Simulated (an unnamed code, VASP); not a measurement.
# How long does r²SCAN take for Rh3SbN4?

The system is a crystal of composition Rh3SbN4. A relaxation of cell and atoms at the r²SCAN+rVV10 level (8 atoms, 6×6×6 k mesh) needed 57 s in the unnamed code, on 4 threads of an Intel Xeon at 2.5 GHz (Skylake/Cascade Lake).

Starting cell: 8 atoms, space group I-43m, edges of 4.787 Å, angles of 109.5°, 10.55 Å³ per atom. Relaxation of cell and atoms, run with the unnamed code. Settings: plane waves to 500 eV with PAW; a 6×6×6 k mesh; no spin polarisation. r²SCAN+rVV10 took 57 s on 4 threads of an Intel Xeon at 2.5 GHz (Skylake/Cascade Lake). Result: relaxed volume 10.83 Å³/atom, no gap.

The cell is the same as at the start above. Single point with forces and stress, computed with VASP 6.6.1. Settings: plane waves to 600 eV with PAW (N, Rh_pv, Sb); a 6×6×6 k mesh; no spin polarisation; PBEsol. Result: no gap, pressure −0.4 GPa, largest force 0.039 eV/Å.

The r²SCAN+rVV10 run was launched with `dft run input.yaml --threads 4 --pin off --max-ram 4608MiB --backend cpu --events-out ev --progress --plain --runs-dir out`.

Each time is the wall time of a single run on a shared host, where other jobs can slow it. The times of the unnamed code are those of a development build of December 2026. The results hold for the settings shown, and need not be converged.
